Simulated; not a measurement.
# C2Ti2 at 2 levels of theory: results, times and hardware

C2Ti2 has 4 atoms, and is taken here as neutral and with spin multiplicity 3, which need not be its ground state. A geometry optimisation at the PBE0-D4/def2-SVP level (90 basis functions) finished in 14 min, on 2 threads of an Arm Neoverse V1.

Neighbour distances at the start: Ti–Ti 1.88 Å, Ti–C 2.02 Å, C–C 1.28 Å. Geometry optimisation, run with an electronic-structure code. Settings: def2-SVP (90 functions); unrestricted; no search from other starts. PBE0-D4 took 14 min on 2 threads of an Arm Neoverse V1. Result: energy −1774.13045 hartree, dipole 5.09 D.

⟨S²⟩ of the unrestricted determinant reaches 3.25, against 2.00 for a pure spin state.

The geometry is the same as at the start above. Single point with forces, run with an electronic-structure code. Settings: def2-mTZVP (104 functions); unrestricted. r²SCAN50 took 83 s on 4 threads of an Intel Xeon Platinum 8488C (Sapphire Rapids). Result: energy −1774.57120 hartree, dipole 11.15 D.

⟨S²⟩ of the unrestricted determinant reaches 2.54, against 2.00 for a pure spin state.

The PBE0-D4/def2-SVP run was launched with `dft run in.yaml --threads 2 --pin off --events-out ev --progress --plain --max-ram 4352MiB`.

Each time is the wall time of a single run on a host shared with other jobs, which makes it rough. The program was a development build of December 2026, and later builds may differ in speed. Unless noted, its times include a search for a lower state from other starts. The results hold for the settings shown, and need not be converged.
